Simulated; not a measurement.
# The cost of calculations on GaHSO

GaHSO (SMILES S[O][Ga]) has 4 atoms, and is taken here as neutral and with spin multiplicity 1. A geometry optimisation at the PBE0/def2-TZVP level (122 basis functions) finished in 91 s, on 1 thread of an Arm Neoverse N1. Every run below took under five minutes.

Neighbour distances: Ga–O 1.76 Å, S–O 1.68 Å, S–H 1.34 Å. Single points, computed with an electronic-structure code. Hardware for each run: 2 threads of an Arm Neoverse V1.

| Method | Basis | Energy (hartree) | Wall time | Notes |
| --- | --- | --- | --- | --- |
| r²SCAN-D4 | def2-SVP (69 functions) | −2398.36436 | 0.99 s | no search from other starts |
| HF | STO-3G (33 functions) | −2368.42128 | 0.50 s |  |

No cost ratio is given, since the runs differ in settings.

Neighbour distances at the start: Ga–O 1.76 Å, S–O 1.67 Å, S–H 1.34 Å. Geometry optimisation, run with an electronic-structure code. Settings: def2-TZVP (122 functions). PBE0 took 91 s on 1 thread of an Arm Neoverse N1. Result: energy −2398.44801 hartree, dipole 1.47 D.

The PBE0/def2-TZVP run was launched with `dft run in.yaml --threads 1 --pin off --events-out ev --progress --plain --max-ram 2176MiB`.

Each time is the wall time of a single run on a shared host, where other jobs can slow it. The times of the program are those of a development build of December 2026. Unless noted, its times include a search for a lower state from other starts. The results hold for the settings shown, and need not be converged.
